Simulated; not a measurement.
# What r²SCAN and CCSD(T) cost for BSi2ClF

BSi2ClF (SMILES FB(Cl)[Si]#[Si]) has 5 atoms, and is taken here as neutral and with spin multiplicity 2. A run at the CCSD(T)/def2-SVP level (82 basis functions) needed 24 s, on 1 thread of an Intel Xeon Platinum 8488C (Sapphire Rapids).

Neighbour distances: Si–Si 2.28 Å, B–Cl 1.82 Å, B–Si 2.02 Å, B–F 1.34 Å. Single points, computed with an electronic-structure code. Settings: unrestricted. Each one ran with 1 thread of an Intel Xeon Platinum 8488C (Sapphire Rapids).
- MP2 (def2-TZVPP, 188 functions; 17 frozen orbitals): 46 s; energy −1162.25880 hartree, correlation energy −0.70362 hartree
- CCSD(T) (def2-SVP, 82 functions; 17 frozen orbitals): 24 s; energy −1161.65293 hartree, correlation energy −0.60888 hartree

No cost ratio is given, since the runs differ in settings. ⟨S²⟩ of the unrestricted determinant reaches 1.11, against 0.75 for a pure spin state. The T1 diagnostic reaches 0.045, so coupled cluster is less dependable here than usual.

Another geometry was used too. Neighbour distances: Si–Si 2.16 Å, B–Cl 1.79 Å, B–Si 1.90 Å, B–F 1.35 Å. Single point, run with an electronic-structure code. Settings: def2-SVP (82 functions); unrestricted; no search from other starts. r²SCAN-D4 took 4.5 s on 1 thread of an Intel Xeon Platinum 8488C (Sapphire Rapids). Result: energy −1163.30511 hartree.

The CCSD(T)/def2-SVP run was launched with `dft run input.yaml --threads 1 --pin off --max-ram 2610MiB --events-out events.jsonl --progress --plain --runs-dir runs`.

Each time is the wall time of a single run on a shared host, where other jobs can slow it. The times of the program are those of a development build of December 2026. Unless noted, its times include a search for a lower state from other starts. The results hold for the settings shown, and need not be converged.
